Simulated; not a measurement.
What PBE and PBE0 cost for InAs2

InAs2 has 3 atoms, and is taken here with a charge of −1 and with spin multiplicity 1. A run at the PBE0-D4/def2-TZVPD level (164 basis functions) finished in 4.0 s, on 4 threads of an Arm Neoverse V1, building on an earlier run. Every run below took under ten seconds.

Neighbour distances: In–As 2.42 Å. Single points, run with an electronic-structure code. Settings: def2-TZVPD (164 functions); no search from other starts; core potential; started from an earlier run. Each run used 4 threads of an Arm Neoverse V1.

Method     Energy (hartree)  HOMO–LUMO gap (eV)  Wall time  Notes
LDA        −4655.06591       –                   1.0 s
PBE-D4     −4661.27678       –                   2.3 s      also forces
r²SCAN-D4  −4661.98345       –                   3.7 s
HF         −4657.60659       4.58                2.8 s
PBE0-D4    −4661.38368       0.92                4.0 s

No ratio to PBE-D4 is drawn for r²SCAN-D4 or PBE0-D4, since the runs differ in settings.

The PBE0-D4 run was launched with:
    dft run in.yaml --threads 4 --pin off --events-out ev --progress --plain --max-ram 3916MiB

Each time is the wall time of a single run on a shared host, where other jobs can slow it. The program was a development build of December 2026, and later builds may differ in speed. The results hold for the settings shown, and need not be converged.
